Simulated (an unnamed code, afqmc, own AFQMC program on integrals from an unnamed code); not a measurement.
# The cost of calculations on CH2B

CH2B has 4 atoms, and is taken here with a charge of +1 and with spin multiplicity 1. A run at the CCSD(T)/def2-QZVPP level (174 basis functions) finished in 17 s in the unnamed code, on 1 thread of an Arm Neoverse V1.

Neighbour distances: B–C 1.35 Å, C–H 1.07 Å, B–H 1.17 Å. Single points, computed with the unnamed code. Hardware for each run: 1 thread of an Arm Neoverse V1.

| Method | Basis | Energy (hartree) | Correlation energy (hartree) | Wall time | Notes |
| --- | --- | --- | --- | --- | --- |
| BLYP | def2-QZVPP (174 functions) | −63.65821 | – | 17 s | unrestricted |
| PBE | def2-QZVPP (174 functions) | −63.57606 | – | 13 s | unrestricted |
| B97M-V | def2-QZVPP (174 functions) | −63.69221 | – | 28 s | unrestricted |
| r²SCAN | def2-QZVPP (174 functions) | −63.64198 | – | 16 s | unrestricted |
| HF | def2-QZVPP (174 functions) | −63.31338 | – | 3.7 s | unrestricted |
| B3LYP | def2-QZVPP (174 functions) | −63.69018 | – | 12 s | unrestricted |
| PBE0 | def2-QZVPP (174 functions) | −63.59160 | – | 8.0 s | unrestricted |
| ωB97M-V | def2-QZVPP (174 functions) | −63.64235 | – | 19 s | unrestricted |
| B2PLYP | def2-QZVPP (174 functions) | −63.62205 | – | 13 s | 2 frozen orbitals; unrestricted |
| RPA@PBE | cc-pVDZ (38 functions) | −63.56077 | −0.28093 | 3.5 s | 2 frozen orbitals; unrestricted |
| SC-NEVPT2(2,4) | def2-SVP (38 functions) | −63.38093 | – | 0.36 s | scalar-relativistic |
| CCSD(T) | def2-QZVPP (174 functions) | −63.49976 | −0.23687 | 17 s | 2 frozen orbitals |

No ratio to PBE/def2-QZVPP is drawn for the higher levels, because of different settings or searches for a lower state. ⟨S²⟩ of the unrestricted determinant reaches 1.01, against 0.00 for a pure spin state.

The geometry is the same as above. Single point, computed with afqmc (an in-house AFQMC program). Settings: cc-pVDZ (38 functions); 8 correlated electrons; integrals made beforehand. AFQMC/CISD (phaseless, with the CISD trial state; statistical error 0.67 millihartree) result: energy −63.43368 hartree.

The CCSD(T)/def2-QZVPP run was launched with `dft run in.yaml --threads 1 --pin off --events-out ev --progress --plain --max-ram 2393MiB`.

Times are wall-clock times, each measured once on a host shared with other jobs, which makes it rough. The times of the unnamed code are those of a development build of December 2026. Unless noted, its times include a search for a lower state from other starts. The results hold for the settings shown, and need not be converged.
